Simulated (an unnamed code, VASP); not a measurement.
# The cost of calculations on Sr3Ca5F16

The system is an interface cell of composition Sr3Ca5F16. A run at the HSE06 level (24 atoms, 4×4×1 k mesh) finished in 18 s in the unnamed code, on one NVIDIA H100 GPU and 4 threads of an AMD EPYC 7R13 (Zen 3).

Cell: 24 atoms, edges of 3.833, 3.833 and 22.597 Å, angles of 90°. Single points with forces, populations and analysis of states, computed with the unnamed code. Settings: a 4×4×1 k mesh; no spin polarisation. Each run used one NVIDIA H100 GPU and 4 threads of an AMD EPYC 7R13 (Zen 3).

| Method | Basis | Gap (eV) | Largest force (eV/Å) | Wall time |
| --- | --- | --- | --- | --- |
| r²SCAN | PAW, 500 eV | 7.76 | 0.034 | 2.9 s |
| HSE06 | PAW, 420 eV | 9.22 | 0.012 | 18 s |

No cost ratio is given, since the runs differ in settings.

The cell is the same as above. Single points with forces, stress and fields on a grid, computed with VASP 6.6.1. Settings: no spin polarisation.

| Method | Basis | k mesh | Gap (eV) | Largest force (eV/Å) |
| --- | --- | --- | --- | --- |
| PBEsol | PAW (Ca_sv, F, Sr_sv), 520 eV | 6×6×1 | 6.95 | 0.010 |
| r²SCAN | PAW (Ca_sv, F, Sr_sv), 580 eV | 4×4×1 | 7.74 | 0.026 |

The HSE06 run was launched with `dft run in.yaml --threads 4 --pin off --max-ram 42750MiB --runs-dir r --events-out ev --progress --plain --backend cuda --devices 0, --max-vram 37GiB`.

Each time is the wall time of a single run on a shared host, where other jobs can slow it. Other jobs may have used the GPU too. The unnamed code was a development build of December 2026, and later builds may differ in speed. Gaps lie between the cell's highest filled and lowest empty level on the k mesh. The results hold for the settings shown, and need not be converged.
